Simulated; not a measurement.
# How long does CCSD(T) take for CH5FNO?

CH5FNO (SMILES O[NH2+]CF) has 9 atoms, and is taken here with a charge of +1 and with spin multiplicity 1. A run at the CCSD(T)/def2-TZVP level (154 basis functions) needed 29 s, on 2 threads of an Arm Neoverse V2. Every run below took under a minute.

Neighbour distances include: C–F 1.34 Å, N–O 1.39 Å, C–N 1.50 Å, O–H 0.98 Å. Single points, computed with an electronic-structure code. Each one ran with 2 threads of an Arm Neoverse V2.

| Method | Basis | Energy (hartree) | Wall time | Notes |
| --- | --- | --- | --- | --- |
| r²SCAN-D4 | def2-SVP (81 functions) | −270.24043 | 1.1 s | no search from other starts |
| HF | STO-3G (25 functions) | −265.68072 | 0.08 s |  |

No cost ratio is given, since the runs differ in settings.

Another geometry was used too. Neighbour distances include: C–F 1.33 Å, N–O 1.37 Å, C–N 1.51 Å, O–H 0.97 Å. Single point, computed with an electronic-structure code. Settings: def2-TZVP (154 functions). CCSD(T) (4 frozen orbitals) took 29 s on 2 threads of an Arm Neoverse V2. Result: energy −270.22347 hartree, correlation energy −0.90406 hartree.

The CCSD(T)/def2-TZVP run was launched with `dft run input.yaml --threads 2 --pin off --max-ram 4350MiB --events-out events.jsonl --progress --plain --runs-dir runs`.

Times are wall-clock times, each measured once on a host shared with other jobs, which makes it rough. The times of the program are those of a development build of December 2026. Unless noted, its times include a search for a lower state from other starts. The results hold for the settings shown, and need not be converged.
